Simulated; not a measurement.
# Cs3HSe2O8 at 2 levels of theory: results, times and hardware

The system is a crystal of composition Cs3HSe2O8. A run at the r²SCAN level (14 atoms, 4×4×3 k mesh) needed 99 s, on 1 thread of an Intel Xeon Platinum 8259CL (Cascade Lake). Every run below took under five minutes.

Cell: 14 atoms, space group Cm, edges of 6.453, 6.453 and 8.672 Å, angles of 108.8°, 108.8° and 60.8°, 20.87 Å³ per atom. Single points with forces, stress, populations and field gradients, run with an electronic-structure code. Settings: a 4×4×3 k mesh; no spin polarisation. Hardware for each run: 1 thread of an Intel Xeon Platinum 8259CL (Cascade Lake).

| Method | Basis | Gap (eV) | Pressure (GPa) | Largest force (eV/Å) | Wall time |
| --- | --- | --- | --- | --- | --- |
| PBE | PAW, 420 eV | 3.47 | −0.6 | 0.329 | 43 s |
| r²SCAN | PAW, 500 eV | 4.08 | −3.6 | 1.117 | 99 s |

No cost ratio is given, since the runs differ in settings.

The r²SCAN run was launched with `dft run input.yaml --threads 1 --pin off --max-ram 3072MiB --backend cpu --events-out ev --progress --plain --runs-dir out`.

Each time is the wall time of a single run on a host shared with other jobs, which makes it rough. The program was a development build of December 2026, and later builds may differ in speed. Gaps are read on the k mesh, which can miss the band edges. The results hold for the settings shown, and need not be converged.
